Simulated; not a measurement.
Timings for Mg32S32O: r²SCAN and HSE06

The system is a supercell of composition Mg32S32O with a charge of +1 per cell. A run at the HSE06 level (65 atoms, 1×1×1 shifted k mesh) needed 2.0 min, on one NVIDIA H100 GPU and 4 threads of an AMD EPYC 7R13 (Zen 3).

Cell: 65 atoms, edges of 11.303 Å, angles of 90°, 22.22 Å³ per atom. Single points with forces, populations and analysis of states, run with an electronic-structure code. Settings: a 1×1×1 shifted k mesh; spin-polarised; symmetry off. Hardware for each run: one NVIDIA H100 GPU and 4 threads of an AMD EPYC 7R13 (Zen 3).

Method  Basis        Gap (eV)  Largest force (eV/Å)  Net moment (μB)  Wall time
r²SCAN  PAW, 500 eV  0.27      0.111                 3.00             17 s
HSE06   PAW, 420 eV  0.66      0.264                 3.00             2.0 min

No cost ratio is given, since the runs differ in settings. At one k point in this cell, the results of HSE06 may be off.

The HSE06 run was launched with:
    dft run in.yaml --threads 4 --pin off --max-ram 42750MiB --runs-dir r --events-out ev --progress --plain --backend cuda --devices 0, --max-vram 37GiB

Each time is the wall time of a single run on a host shared with other jobs, which makes it rough. Other jobs may have used the GPU too. The program was a development build of December 2026, and later builds may differ in speed. With spin, its times can include a search for a lower state. Gaps lie between the cell's highest filled and lowest empty level on the k mesh. Results belong to these settings; their convergence is not shown here.
